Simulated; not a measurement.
Timings for AlGeH2BrF2: MP2 and CCSD(T)

AlGeH2BrF2 has 7 atoms, and is taken here as neutral and with spin multiplicity 1. A run at the CCSD(T)/def2-SVP level (120 basis functions) needed 21 s, on 2 threads of an Intel Xeon Platinum 8259CL (Cascade Lake). Every run below took under a minute.

Neighbour distances include: Ge–Br 2.35 Å, Al–Ge 2.83 Å, Ge–F 2.07 Å, Al–F 1.66 to 1.78 Å. Single points, run with an electronic-structure code. Each one ran with 2 threads of an Intel Xeon Platinum 8259CL (Cascade Lake).

Method   Basis                       Energy (hartree)  Correlation energy (hartree)  Wall time  Notes
MP2      def2-TZVPP (228 functions)  −5091.13385       −1.09922                      9.9 s      25 frozen orbitals
CCSD(T)  def2-SVP (120 functions)    −5090.03397       −0.92234                      21 s       25 frozen orbitals

No cost ratio is given, since the runs differ in settings.

The CCSD(T)/def2-SVP run was launched with:
    dft run input.yaml --threads 2 --pin off --max-ram 4350MiB --events-out events.jsonl --progress --plain --runs-dir runs

Times are wall-clock times, each measured once on a shared host, where other jobs can slow it. The times of the program are those of a development build of December 2026. Unless noted, its times include a search for a lower state from other starts. Results belong to these settings; their convergence is not shown here.
